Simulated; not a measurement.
# Al2H2F2: results and run times by method

Al2H2F2 (SMILES [F][AlH][AlH][F]) has 6 atoms, and is taken here as neutral and with spin multiplicity 1. A run at the CCSD(T)/def2-TZVPP level (174 basis functions) needed 72 s, on 2 threads of an AMD EPYC.

Neighbour distances: Al–Al 2.60 Å, Al–F 1.65 Å, Al–H 1.59 Å. Single points, computed with an electronic-structure code. Settings: def2-TZVPP (174 functions). Hardware for each run: 2 threads of an AMD EPYC.
- PBE-D4: 5.0 s; energy −685.51909 hartree
- r²SCAN-D4: 9.5 s; energy −685.84646 hartree
- B3LYP-D4: 6.5 s; energy −686.04084 hartree
- PBE0-D4: 6.5 s; energy −685.56377 hartree, HOMO–LUMO gap 4.68 eV
- ωB97M-V: 18 s; energy −685.89910 hartree
- CCSD(T) (12 frozen orbitals): 72 s; energy −684.81610 hartree, correlation energy −0.69052 hartree

With matching settings and hardware, r²SCAN-D4 took about 1.9 times as long as PBE-D4, ωB97M-V about 3.5 times and CCSD(T) about 15 times.

The CCSD(T) run was launched with `dft run in.yaml --threads 2 --pin off --events-out ev --progress --plain --max-ram 4352MiB`.

Each time is the wall time of a single run on a host shared with other jobs, which makes it rough. The program was a development build of December 2026, and later builds may differ in speed. Unless noted, its times include a search for a lower state from other starts. The results hold for the settings shown, and need not be converged.
